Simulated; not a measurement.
# What PBE and BHLYP cost for SnH2OBrCl3

SnH2OBrCl3 has 8 atoms, and is taken here as neutral and with spin multiplicity 1. A geometry optimisation at the BHLYP-D4/def2-SVP level (136 basis functions) finished in 26 s, on 4 threads of an Arm Neoverse V1. Every run below took under a minute.

Neighbour distances at the start: Sn–Cl 2.30 to 2.39 Å, Sn–O 1.95 Å, Br–H 1.49 Å, O–H 0.96 Å. No bond of normal length joins SnHOCl3 and HBr, which come within 2.57 Å. Geometry optimisation, run with an electronic-structure code. Settings: def2-SVP (136 functions); core potential. BHLYP-D4 took 26 s on 4 threads of an Arm Neoverse V1. Result: energy −4244.71406 hartree, dipole 1.89 D.

Neighbour distances at the start: Sn–Cl 2.33 to 2.35 Å, Sn–O 1.98 Å, Br–H 1.51 Å, O–H 0.98 Å. No bond of normal length joins SnHOCl3 and HBr, which come within 2.20 Å. Geometry optimisation, computed with an electronic-structure code. Settings: def2-SVP (136 functions); core potential. PBE-D4 took 7.0 s on 4 threads of an AMD EPYC 9R45 (Zen 5). Result: energy −4243.79819 hartree, dipole 2.73 D.

The BHLYP-D4 run was launched with `dft run input.yaml --threads 4 --pin off --max-ram 5120MiB --backend cpu --events-out ev --progress --plain --runs-dir out`.

Each time is the wall time of a single run on a shared host, where other jobs can slow it. The times of the program are those of a development build of December 2026. Unless noted, its times include a search for a lower state from other starts. The results hold for the settings shown, and need not be converged.
